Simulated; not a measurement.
Timings for In12N12H32: PBE and PBE0

In12N12H32 has 56 atoms, and is taken here with a charge of −1 and with spin multiplicity 2. A run at the PBE0-D4/def2-SVP level (640 basis functions) needed 20 s, on one NVIDIA H100 GPU and 4 threads of an AMD EPYC 7R13 (Zen 3). Every run below took under a minute.

Neighbour distances: In–In 3.42 to 3.53 Å, In–N 2.12 to 2.28 Å, In–H 1.73 to 1.77 Å, N–H 1.03 to 1.04 Å. Single points, run with an electronic-structure code. Settings: def2-SVP (640 functions); unrestricted; no search from other starts; density fitting; core potential. Each one ran with one NVIDIA H100 GPU and 4 threads of an AMD EPYC 7R13 (Zen 3).

Method   Energy (hartree)  Wall time  Notes
PBE-D4   −2957.03256       11 s       started from an earlier run
PBE0-D4  −2957.06725       20 s

No cost ratio is given, since the runs differ in settings. The highest filled level lies above zero in at least one run, where the extra charge is then held only by the finite basis.

The PBE0-D4 run was launched with:
    dft run in.yaml --threads 4 --pin off --events-out ev --progress --plain --max-ram 66560MiB --backend cuda --devices 0, --max-vram 37GiB

Each time is the wall time of a single run on a shared host, where other jobs can slow it. Other jobs may have used the GPU too. The program was a development build of December 2026, and later builds may differ in speed. The results hold for the settings shown, and need not be converged.
